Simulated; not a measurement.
# Timings for Sr2Te3: PBE, CCSD(T) and more

Sr2Te3 has 5 atoms, and is taken here as neutral and with spin multiplicity 1. A run at the CCSD(T)/def2-SVP level (124 basis functions) finished in 39 s, on 4 threads of an Arm Neoverse V1, building on an earlier run.

Neighbour distances: Te–Te 2.86 Å, Sr–Te 3.05 to 3.25 Å, Sr–Sr 3.76 Å. Single points, run with an electronic-structure code. Settings: no search from other starts; core potential; started from an earlier run. Hardware for each run: 4 threads of an Arm Neoverse V1.

| Method | Basis | Energy (hartree) | Correlation energy (hartree) | HOMO–LUMO gap (eV) | Dipole (D) | Wall time | Notes |
| --- | --- | --- | --- | --- | --- | --- | --- |
| BLYP-D4 | def2-TZVP (216 functions) | −865.55816 | – | 1.51 | – | 4.0 s |  |
| PBE-D4 | def2-TZVP (216 functions) | −865.76550 | – | 1.55 | – | 3.8 s |  |
| r²SCAN-D4 | def2-TZVP (216 functions) | −866.12732 | – | 1.76 | – | 8.0 s |  |
| HF | def2-TZVP (216 functions) | −862.00913 | – | 6.28 | – | 5.5 s |  |
| PBE0-D4 | def2-TZVP (216 functions) | −865.81072 | – | 3.03 | 1.01 | 9.0 s | also forces |
| MP2 | def2-TZVP (216 functions) | −863.71959 | −1.71042 | – | – | 6.0 s | 12 frozen orbitals |
| RPA@PBE | def2-TZVP (216 functions) | −864.15632 | −2.20758 | – | – | 11 s | 12 frozen orbitals |
| CCSD(T) | def2-SVP (124 functions) | −862.51979 | −0.55503 | – | – | 39 s | 12 frozen orbitals |

No ratio to PBE-D4/def2-TZVP is drawn for the higher levels, because of different settings or a start from an earlier run.

The CCSD(T)/def2-SVP run was launched with `dft run in.yaml --threads 4 --pin off --events-out ev --progress --plain --max-ram 4787MiB`.

Times are wall-clock times, each measured once on a host shared with other jobs, which makes it rough. The program was a development build of December 2026, and later builds may differ in speed. The results hold for the settings shown, and need not be converged.
